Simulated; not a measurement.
# Timings for C4H6O3: HF and r²SCAN

C4H6O3 (SMILES COC1CC(=O)O1) has 13 atoms, and is taken here as neutral and with spin multiplicity 1. A run at the r²SCAN-D4/def2-SVP level (128 basis functions) finished in 1.7 s, on 4 threads of an Arm Neoverse V1. Every run below took under ten seconds.

Neighbour distances: C–O 1.18 to 1.46 Å, C–C 1.52 to 1.53 Å, C–H 1.09 to 1.10 Å. Single points, computed with an electronic-structure code. Each run used 4 threads of an Arm Neoverse V1.

| Method | Basis | Energy (hartree) | Wall time | Notes |
| --- | --- | --- | --- | --- |
| r²SCAN-D4 | def2-SVP (128 functions) | −381.19834 | 1.7 s | no search from other starts |
| HF | STO-3G (41 functions) | −374.62601 | 0.16 s |  |

No ratio is drawn from the two times, since the runs differ in settings.

The r²SCAN-D4/def2-SVP run was launched with `dft run input.yaml --threads 4 --pin off --max-ram 8700MiB --events-out events.jsonl --progress --plain --runs-dir runs`.

Times are wall-clock times, each measured once on a shared host, where other jobs can slow it. The program was a development build of December 2026, and later builds may differ in speed. Unless noted, its times include a search for a lower state from other starts. The results hold for the settings shown, and need not be converged.
